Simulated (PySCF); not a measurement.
# C6H9FSi: results and run times by method

C6H9FSi (SMILES C=C[Si](F)(C=C)C=C) has 17 atoms, and is taken here as neutral and with spin multiplicity 1. An NMR calculation at the B3LYP/pcSseg-1 level (188 basis functions) took 24 s in PySCF, on 1 thread of an Arm Neoverse V2. Every run below took under a minute.

Neighbour distances: Si–F 1.64 Å, Si–C 1.86 Å, C–C 1.34 Å, C–H 1.10 Å. NMR calculations, run with PySCF 2.14.0 (with in-house routines). Settings: pcSseg-1 (188 functions); density fitting. Hardware for each run: 1 thread of an Arm Neoverse V2.

| Method | Mean C shielding (ppm) | Mean H shielding (ppm) | HOMO–LUMO gap (eV) | Wall time | Notes |
| --- | --- | --- | --- | --- | --- |
| B3LYP | 37.3 | 25.19 | 6.60 | 24 s |  |
| PBE0 | 42.2 | 24.94 | 7.04 | 34 s | also field gradients and fields on a grid |

No cost ratio is given, since the runs differ in settings.

Each time is the wall time of a single run on a host shared with other jobs, which makes it rough. The results hold for the settings shown, and need not be converged.
